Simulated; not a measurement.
LaRh3 at 2 levels of theory: results, times and hardware

The system is a crystal of composition LaRh3. A relaxation of cell and atoms at the r²SCAN level (12 atoms, 9×9×9 k mesh) needed 5.2 min, on 4 threads of an Arm Neoverse V1.

Starting cell: 12 atoms, space group R-3m, edges of 9.380 Å, angles of 33°, 18.11 Å³ per atom. Relaxations of cell and atoms, computed with an electronic-structure code. Settings: no spin polarisation. Each run used 4 threads of an Arm Neoverse V1.

Method  Basis        k mesh    Relaxed volume (Å³/atom)  Gap (eV)  Wall time
PBE     PAW, 420 eV  12×12×12  18.42                     none      7.2 min
r²SCAN  PAW, 500 eV  9×9×9     18.08                     none      5.2 min

No ratio is drawn from the two times, since the runs differ in settings.

The r²SCAN run was launched with:
    dft run input.yaml --threads 4 --pin off --max-ram 8192MiB --backend cpu --events-out ev --progress --plain --runs-dir out

Each time is the wall time of a single run on a shared host, where other jobs can slow it. The times of the program are those of a development build of December 2026. Results belong to these settings; their convergence is not shown here.
